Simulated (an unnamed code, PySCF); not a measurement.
# The cost of calculations on C3H7FOSi

C3H7FOSi (SMILES FC1CO[SiH2]C1) has 13 atoms, and is taken here as neutral and with spin multiplicity 1. A run at the CCSD(T)/def2-SVP level (123 basis functions) finished in 17 s in the unnamed code, on 2 threads of an Intel Xeon.

Neighbour distances include: Si–O 1.69 Å, Si–C 1.90 Å, C–F 1.39 Å, C–O 1.42 Å. Single points, run with the unnamed code. Each run used 2 threads of an Intel Xeon.
- MP2 (def2-TZVPP, 295 functions; 10 frozen orbitals): 14 s; energy −582.18521 hartree, correlation energy −1.10615 hartree
- CCSD(T) (def2-SVP, 123 functions; 10 frozen orbitals): 17 s; energy −581.57612 hartree, correlation energy −0.95260 hartree

No ratio is drawn from the two times, since the runs differ in settings.

Another geometry was used too. Neighbour distances include: Si–O 1.64 Å, Si–C 1.91 Å, C–F 1.38 Å, C–O 1.40 Å. TDDFT calculation with polarisability, run with PySCF 2.14.0 (with in-house routines). Settings: def2-SVPD (186 functions); density fitting; PBE0 (6 singlets and 2 triplets). Result: lowest singlet excitation 6.78 eV, HOMO–LUMO gap 8.22 eV.

Neighbour distances include: Si–O 1.64 Å, Si–C 1.91 Å, C–F 1.38 Å, C–O 1.40 Å. Single point, computed with the unnamed code. Settings: def2-SVP (123 functions); no search from other starts. r²SCAN-D4 took 1.8 s on 2 threads of an Intel Xeon. Result: energy −582.61979 hartree.

The CCSD(T)/def2-SVP run was launched with `dft run input.yaml --threads 2 --pin off --max-ram 4350MiB --events-out events.jsonl --progress --plain --runs-dir runs`.

Each time is the wall time of a single run on a host shared with other jobs, which makes it rough. The unnamed code was a development build of December 2026, and later builds may differ in speed. Unless noted, its times include a search for a lower state from other starts. Results belong to these settings; their convergence is not shown here.
